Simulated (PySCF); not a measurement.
# Timings for C8H7FOS: WP04, PBE0 and more

C8H7FOS (SMILES CSc1ccc(C(=O)F)cc1) has 18 atoms, and is taken here as neutral and with spin multiplicity 1. An NMR calculation at the PBE0/pcSseg-1 level (229 basis functions) took 36 s in PySCF, on 1 thread of an Arm Neoverse V2. Every run below took under five minutes.

Neighbour distances include: C–S 1.75 to 1.80 Å, C–F 1.35 Å, C–O 1.19 Å, C–C 1.38 to 1.47 Å. NMR calculations, computed with PySCF 2.14.0 (with in-house routines). Settings: density fitting.

| Method | Basis | Mean C shielding (ppm) | Mean H shielding (ppm) | HOMO–LUMO gap (eV) | Wall time | Hardware | Notes |
| --- | --- | --- | --- | --- | --- | --- | --- |
| PBE0 | pcSseg-1 (229 functions) | 59.6 | 25.69 | 4.73 | 36 s | 1 thread, Arm Neoverse V2 | continuum solvent, tetrahydrofuran |
| WP04 | pcSseg-1 (229 functions) | 46.4 | 26.20 | 3.80 | 38 s | 1 thread, Arm Neoverse V2 | continuum solvent, chloroform |
| ωB97X-D | pcSseg-2 (501 functions) | 54.4 | 25.84 | 8.16 | 3.6 min | 1 thread, Intel Xeon 6975P-C (Granite Rapids) |  |

No ratio to PBE0/pcSseg-1 is drawn for WP04/pcSseg-1 or ωB97X-D/pcSseg-2, since the runs differ in hardware or settings.

Each time is the wall time of a single run on a host shared with other jobs, which makes it rough. Results belong to these settings; their convergence is not shown here.
